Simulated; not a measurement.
# SnHBrCl2: results and run times by method

SnHBrCl2 (SMILES [Cl][SnH]([Cl])[Br]) has 5 atoms, and is taken here as neutral and with spin multiplicity 1. A run at the CCSD(T)/def2-QZVPP level (341 basis functions) needed 20 s, on one NVIDIA H100 GPU and 2 threads of an AMD EPYC 7R13 (Zen 3).

Neighbour distances: Sn–Br 2.45 Å, Sn–Cl 2.30 Å, Sn–H 1.69 Å. Single points, run with an electronic-structure code. Settings: core potential.

| Method | Basis | Energy (hartree) | Correlation energy (hartree) | HOMO–LUMO gap (eV) | Dipole (D) | Wall time | Hardware | Notes |
| --- | --- | --- | --- | --- | --- | --- | --- | --- |
| LDA | def2-TZVPP (196 functions) | −3702.74734 | – | 4.24 | – | 1.4 s | 2 threads, AMD EPYC 7R13 (Zen 3) |  |
| BLYP-D4 | def2-TZVPP (196 functions) | −3709.59560 | – | 4.24 | – | 2.1 s | 2 threads, AMD EPYC 7R13 (Zen 3) |  |
| B97M-V | def2-TZVPP (196 functions) | −3708.92621 | – | 5.10 | – | 9.0 s | 2 threads, AMD EPYC 7R13 (Zen 3) |  |
| r²SCAN-D4 | def2-TZVPP (196 functions) | −3709.63072 | – | 4.91 | 1.90 | 6.0 s | 2 threads, AMD EPYC 7R13 (Zen 3) | also forces |
| CAM-B3LYP-D4 | def2-TZVPP (196 functions) | −3709.76244 | – | 8.90 | – | 6.0 s | 2 threads, AMD EPYC 7R13 (Zen 3) |  |
| HSE06-D4 | def2-TZVPP (196 functions) | −3709.02115 | – | 5.81 | – | 5.5 s | 2 threads, AMD EPYC 7R13 (Zen 3) |  |
| PBE0-D4 | def2-TZVPP (196 functions) | −3709.03370 | – | 6.59 | – | 4.7 s | 2 threads, AMD EPYC 7R13 (Zen 3) |  |
| B2PLYP | def2-TZVPP (196 functions) | −3708.76862 | – | – | – | 8.0 s | 2 threads, AMD EPYC 7R13 (Zen 3) | 23 frozen orbitals |
| RPA@PBE | def2-TZVPP (196 functions) | −3706.91888 | −1.46116 | – | – | 6.0 s | 2 threads, AMD EPYC 7R13 (Zen 3) | 23 frozen orbitals |
| CCSD(T) | def2-TZVPP (196 functions) | −3706.55053 | −1.02969 | – | – | 11 s | 1 × NVIDIA H100 + 2 threads, AMD EPYC 7R13 (Zen 3) | 23 frozen orbitals |
| CCSD(T) | def2-QZVPP (341 functions) | −3707.16195 | −1.56318 | – | – | 20 s | 1 × NVIDIA H100 + 2 threads, AMD EPYC 7R13 (Zen 3) | 23 frozen orbitals |

With matching settings and hardware, PBE0-D4/def2-TZVPP took about 3.4 times as long as LDA/def2-TZVPP, B2PLYP/def2-TZVPP about 5.7 times and RPA@PBE/def2-TZVPP about 4.3 times. No ratio to LDA/def2-TZVPP is drawn for r²SCAN-D4/def2-TZVPP, CCSD(T)/def2-TZVPP or CCSD(T)/def2-QZVPP, since the runs differ in hardware or settings.

The CCSD(T)/def2-QZVPP run was launched with `dft run in.yaml --threads 2 --pin off --events-out ev --progress --plain --max-ram 32768MiB --backend cuda --devices 0, --max-vram 18GiB`.

Times are wall-clock times, each measured once on a host shared with other jobs, which makes it rough. Other jobs may have used the GPU too. The program was a development build of December 2026, and later builds may differ in speed. Unless noted, its times include a search for a lower state from other starts. The results hold for the settings shown, and need not be converged.
